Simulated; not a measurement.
# The cost of calculations on AlSiH2Cl2

AlSiH2Cl2 (SMILES [Cl][Al+][SiH2]Cl) has 6 atoms, and is taken here with a charge of +1 and with spin multiplicity 1. A run at the CCSD(T)/def2-TZVP level (160 basis functions) finished in 20 s, on 2 threads of an Arm Neoverse V2.

Neighbour distances: Si–Cl 2.04 Å, Al–Cl 2.04 Å, Al–Si 2.49 Å, Si–H 1.48 Å. Single points, run with an electronic-structure code. Each run used 2 threads of an Arm Neoverse V2.

| Method | Basis | Energy (hartree) | Correlation energy (hartree) | HOMO–LUMO gap (eV) | Wall time | Notes |
| --- | --- | --- | --- | --- | --- | --- |
| PBE0 | def2-TZVPD (196 functions) | −1452.85366 | – | 6.06 | 7.2 s | also forces |
| CCSD(T) | def2-TZVP (160 functions) | −1451.51606 | −0.60539 | – | 20 s | 20 frozen orbitals |

No ratio is drawn from the two times, since the runs differ in settings.

Another geometry was used too. Neighbour distances: Si–Cl 1.99 Å, Al–Cl 1.99 Å, Al–Si 2.49 Å, Si–H 1.48 Å. Single point, run with an electronic-structure code. Settings: def2-SVP (82 functions); no search from other starts. r²SCAN-D4 took 1.6 s on 2 threads of an Arm Neoverse V2. Result: energy −1452.77108 hartree, HOMO–LUMO gap 4.57 eV.

The CCSD(T)/def2-TZVP run was launched with `dft run input.yaml --threads 2 --pin off --max-ram 4350MiB --events-out events.jsonl --progress --plain --runs-dir runs`.

Each time is the wall time of a single run on a shared host, where other jobs can slow it. The program was a development build of December 2026, and later builds may differ in speed. Unless noted, its times include a search for a lower state from other starts. The results hold for the settings shown, and need not be converged.
